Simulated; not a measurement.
# What HF and r²SCAN cost for AlBNH3Cl

AlBNH3Cl has 7 atoms, and is taken here as neutral and with spin multiplicity 2. A run at the r²SCAN-D4/def2-SVP level (79 basis functions) finished in 3.9 s, on 1 thread of an Arm Neoverse V1. Every run below took under ten seconds.

Neighbour distances include: Al–Cl 2.23 Å, B–Cl 1.79 Å, Al–N 1.89 Å, Al–B 2.47 Å. Single points, computed with an electronic-structure code. Settings: unrestricted. Each one ran with 1 thread of an Arm Neoverse V1.

| Method | Basis | Energy (hartree) | Wall time | Notes |
| --- | --- | --- | --- | --- |
| r²SCAN-D4 | def2-SVP (79 functions) | −783.67931 | 3.9 s | no search from other starts |
| HF | STO-3G (31 functions) | −773.50909 | 0.24 s |  |

No ratio is drawn from the two times, since the runs differ in settings.

The r²SCAN-D4/def2-SVP run was launched with `dft run input.yaml --threads 1 --pin off --max-ram 2610MiB --events-out events.jsonl --progress --plain --runs-dir runs`.

Each time is the wall time of a single run on a shared host, where other jobs can slow it. The times of the program are those of a development build of December 2026. Unless noted, its times include a search for a lower state from other starts. Results belong to these settings; their convergence is not shown here.
